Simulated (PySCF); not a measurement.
C3H3BrGeO: results and run times by method

C3H3BrGeO (SMILES O=CC#[C][GeH2][Br]) has 9 atoms, and is taken here as neutral and with spin multiplicity 1. An NMR calculation at the B3LYP/pcSseg-1 level (165 basis functions) took 21 s in PySCF, on 1 thread of an Arm Neoverse V1. Every run below took under a minute.

Neighbour distances include: Ge–Br 2.30 Å, Ge–C 1.90 Å, C–O 1.20 Å, C–C 1.22 to 1.45 Å. NMR calculations, run with PySCF 2.14.0 (with in-house routines). Settings: pcSseg-1 (165 functions); density fitting. Hardware for each run: 1 thread of an Arm Neoverse V1.

Method     Mean C shielding (ppm)  Mean H shielding (ppm)  HOMO–LUMO gap (eV)  Wall time
LDA        45.0                    23.50                   3.01                24 s
PBE        51.9                    24.16                   3.13                28 s
B3LYP      50.5                    24.58                   5.37                21 s
CAM-B3LYP  51.8                    24.62                   8.52                31 s
PBE0       55.1                    24.45                   5.85                20 s

With matching settings and hardware, PBE0 took about 0.73 times as long as PBE. A ratio under one can come from fewer iterations or a quieter host. No ratio to PBE is drawn for B3LYP, because of possibly different loads on the hosts.

Each time is the wall time of a single run on a shared host, where other jobs can slow it. The results hold for the settings shown, and need not be converged.
